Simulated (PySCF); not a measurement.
# The cost of calculations on SmH5O

SmH5O has 7 atoms, and is taken here with a charge of −1 and with spin multiplicity 1. A run at the ωB97X level (70 basis functions) took 3.2 s in PySCF, on 2 threads of an Arm Neoverse V2, building on an earlier run. Every run below took under ten seconds.

Neighbour distances: Sm–O 2.61 Å, Sm–H 2.36 to 2.55 Å, O–H 0.99 Å. Single points with forces, run with PySCF 2.14.0. Settings: Sm lcecp-0-SVP with ECP52, H def2-SVP, O def2-SVP (70 functions); density fitting; 6 f electrons in the core, outside the multiplicity; started from an earlier run. Each run used 2 threads of an Arm Neoverse V2.

| Method | Energy (hartree) | HOMO–LUMO gap (eV) | Wall time |
| --- | --- | --- | --- |
| PBE | −106.89977 | 2.88 | 2.7 s |
| ωB97X | −106.98106 | 8.27 | 3.2 s |

No ratio is drawn from the two times, because of a start from an earlier run.

The ωB97X run was launched with `OMP_NUM_THREADS=2 python run.py`.

Each time is the wall time of a single run on a host shared with other jobs, which makes it rough. The results hold for the settings shown, and need not be converged.
